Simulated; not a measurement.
# YCuP2: results and run times by method

The system is a periodic cell of composition YCuP2. A relaxation of cell and atoms at the r²SCAN level (8 atoms, 8×8×3 k mesh) needed 99 s, on 2 threads of an Intel Xeon Platinum 8488C (Sapphire Rapids).

Starting cell: 8 atoms, edges of 3.760, 3.760 and 9.692 Å, angles of 90°, 90° and 90.6°, 17.13 Å³ per atom. Relaxations of cell and atoms, run with an electronic-structure code. Settings: an 8×8×3 k mesh; no spin polarisation. Each one ran with 2 threads of an Intel Xeon Platinum 8488C (Sapphire Rapids).

| Method | Basis | Relaxed volume (Å³/atom) | Gap (eV) | Wall time |
| --- | --- | --- | --- | --- |
| LDA | PAW (an earlier set), 420 eV | 15.91 | none | 64 s |
| PBE | PAW (an earlier set), 420 eV | 16.97 | none | 56 s |
| r²SCAN | PAW (an earlier set), 500 eV | 16.88 | none | 99 s |

No ratio to PBE is drawn for r²SCAN, since the runs differ in settings.

The r²SCAN run was launched with `dft run input.yaml --threads 2 --pin off --max-ram 5632MiB --backend cpu --events-out ev --progress --plain --runs-dir out`.

Times are wall-clock times, each measured once on a shared host, where other jobs can slow it. The times of the program are those of a development build of December 2026. The results hold for the settings shown, and need not be converged.
